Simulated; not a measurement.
The cost of calculations on BSi2H9O

BSi2H9O has 13 atoms, and is taken here as neutral and with spin multiplicity 1. A run at the CCSD(T)/def2-TZVPP level (272 basis functions) needed 77 s, on 4 threads of a virtual AMD Turin. Every run below took under five minutes.

Neighbour distances include: Si–O 1.70 Å, B–Si 2.02 Å, B–O 1.65 Å, Si–H 1.47 to 1.51 Å. The geometry need not be a minimum. Single points, run with an electronic-structure code. Each one ran with 4 threads of a virtual AMD Turin.

Method     Basis                       Energy (hartree)  Correlation energy (hartree)  HOMO–LUMO gap (eV)  Wall time  Notes
LDA        def2-TZVPP (272 functions)  −681.30056        –                             –                   1.2 s
PBE-D4     def2-TZVPP (272 functions)  −684.09183        –                             –                   1.9 s
B97M-V     def2-TZVPP (272 functions)  −684.37057        –                             –                   7.0 s
r²SCAN-D4  def2-TZVPP (272 functions)  −684.41859        –                             –                   2.8 s
HF         STO-3G (37 functions)       −674.67750        –                             –                   0.25 s
B3LYP-D4   def2-TZVPP (272 functions)  −684.60599        –                             –                   2.5 s
PBE0-D4    def2-TZVPP (272 functions)  −684.16672        –                             6.18                2.3 s
ωB97M-V    def2-TZVPP (272 functions)  −684.42421        –                             –                   7.0 s
B2PLYP     def2-TZVPP (272 functions)  −684.20320        –                             –                   4.6 s      12 frozen orbitals
MP2        def2-QZVPP (524 functions)  −683.41845        −0.67806                      –                   22 s       12 frozen orbitals
RPA@PBE    def2-TZVPP (272 functions)  −683.81304        −1.15469                      –                   4.3 s      12 frozen orbitals
CCSD(T)    def2-TZVPP (272 functions)  −683.43552        −0.71869                      –                   77 s       12 frozen orbitals

With matching settings and hardware, B2PLYP/def2-TZVPP took about 2.5 times as long as PBE-D4/def2-TZVPP, RPA@PBE/def2-TZVPP about 2.3 times and CCSD(T)/def2-TZVPP about 41 times. No ratio to PBE-D4/def2-TZVPP is drawn for MP2/def2-QZVPP, since the runs differ in settings.

The CCSD(T)/def2-TZVPP run was launched with:
    dft run in.yaml --threads 4 --pin off --events-out ev --progress --plain --max-ram 9574MiB

Times are wall-clock times, each measured once on a shared host, where other jobs can slow it. The times of the program are those of a development build of December 2026. Unless noted, its times include a search for a lower state from other starts. The results hold for the settings shown, and need not be converged.
